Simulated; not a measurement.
# The cost of calculations on Nb2O2

Nb2O2 has 4 atoms, and is taken here with a charge of +1 and with spin multiplicity 2. A run at the CCSD(T)/def2-TZVP level (142 basis functions) finished in 3.7 min, on 4 threads of an Arm Neoverse V2, building on an earlier run. Every run below took under five minutes.

Neighbour distances: Nb–Nb 2.57 Å, Nb–O 1.66 Å. Single points, computed with an electronic-structure code. Settings: def2-TZVP (142 functions); unrestricted; no search from other starts; core potential; started from an earlier run. Each one ran with 4 threads of an Arm Neoverse V2.

| Method | Energy (hartree) | Correlation energy (hartree) | Wall time | Notes |
| --- | --- | --- | --- | --- |
| PBE-D4 | −264.14817 | – | 2.7 s |  |
| r²SCAN-D4 | −264.21132 | – | 28 s | also forces |
| HF | −262.26816 | – | 3.1 s |  |
| LC-ωPBE | −264.09561 | – | 8.0 s |  |
| PBE0-D4 | −264.02588 | – | 7.5 s |  |
| r²SCAN0-D4 | −264.06207 | – | 17 s |  |
| PBE-QIDH | −263.82444 | – | 7.5 s | 2 frozen orbitals |
| RPA@PBE | −263.91093 | −1.78841 | 4.8 s | 2 frozen orbitals |
| CCSD(T) | −263.48918 | −1.22101 | 3.7 min | 2 frozen orbitals |

No ratio to PBE-D4 is drawn for the higher levels, because of different settings or a start from an earlier run. ⟨S²⟩ of the unrestricted determinant reaches 2.46, against 0.75 for a pure spin state. The T1 diagnostic reaches 0.087, so coupled cluster is less dependable here than usual.

The CCSD(T) run was launched with `dft run in.yaml --threads 4 --pin off --events-out ev --progress --plain --max-ram 3916MiB`.

Times are wall-clock times, each measured once on a shared host, where other jobs can slow it. The times of the program are those of a development build of December 2026. The results hold for the settings shown, and need not be converged.
